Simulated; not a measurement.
# CdSnN2 at 3 levels of theory: results, times and hardware

The system is a crystal of composition CdSnN2. A run at the HSE06 level (4 atoms, 6×6×2 k mesh) needed 35 s, on 4 threads of an Arm Neoverse N1. Every run below took under a minute.

Cell: 4 atoms, space group P3m1, edges of 3.517, 3.517 and 5.904 Å, angles of 90°, 90° and 120°, 15.81 Å³ per atom. Single points with forces and stress, computed with an electronic-structure code. Settings: no spin polarisation.

| Method | Basis | k mesh | Gap (eV) | Pressure (GPa) | Largest force (eV/Å) | Wall time | Hardware |
| --- | --- | --- | --- | --- | --- | --- | --- |
| PBE | PAW, 420 eV | 6×6×4 | none | 3.9 | 0.289 | 2.1 s | 4 threads, Arm Neoverse N1 |
| r²SCAN | PAW, 500 eV | 9×9×4 | none | 0.0 | 0.003 | 7.4 s | 2 threads, Arm Neoverse V2 |
| HSE06 | PAW, 420 eV | 6×6×2 | none | −1.2 | 0.173 | 35 s | 4 threads, Arm Neoverse N1 |

No ratio to PBE is drawn for r²SCAN or HSE06, since the runs differ in hardware or settings.

The HSE06 run was launched with `dft run input.yaml --threads 4 --pin off --max-ram 3686MiB --backend cpu --events-out ev --progress --plain --runs-dir out`.

Each time is the wall time of a single run on a shared host, where other jobs can slow it. The times of the program are those of a development build of December 2026. The 6×6×2 mesh is coarse, and a denser one would cost more. The results hold for the settings shown, and need not be converged.
